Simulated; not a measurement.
# Timings for NbH2O2Cl3: wPBEh, PBE0 and more

NbH2O2Cl3 has 8 atoms, and is taken here with a charge of +1 and with spin multiplicity 2. A run at the PBE0/def2-SVPD level (177 basis functions) needed 42 s, on 2 threads of an Intel Xeon Platinum 8488C (Sapphire Rapids). Every run below took under a minute.

Neighbour distances: Nb–Cl 2.28 to 2.33 Å, Nb–O 1.86 to 1.88 Å, O–H 0.96 Å. Single points with forces, run with an electronic-structure code. Settings: unrestricted. Each run used 4 threads of an Arm Neoverse V2.
- wPBEh (def2-SVPD, 177 functions; core potential): 22 s; energy −1588.03701 hartree
- B97M-V (ANO-RCC-VTZP, 258 functions; no search from other starts): 41 s; energy −5354.83883 hartree

No cost ratio is given, since the runs differ in settings.

Another geometry was used too. Neighbour distances: Nb–Cl 2.28 to 2.38 Å, Nb–O 1.87 Å, O–H 0.96 Å. Single point, computed with an electronic-structure code. Settings: def2-SVPD (177 functions); unrestricted; core potential. PBE0 took 42 s on 2 threads of an Intel Xeon Platinum 8488C (Sapphire Rapids). Result: energy −1587.96230 hartree.

The PBE0/def2-SVPD run was launched with `dft run input.yaml --threads 2 --pin off --max-ram 5220MiB --events-out events.jsonl --progress --plain --runs-dir runs`.

Times are wall-clock times, each measured once on a shared host, where other jobs can slow it. The times of the program are those of a development build of December 2026. Unless noted, its times include a search for a lower state from other starts. Results belong to these settings; their convergence is not shown here.
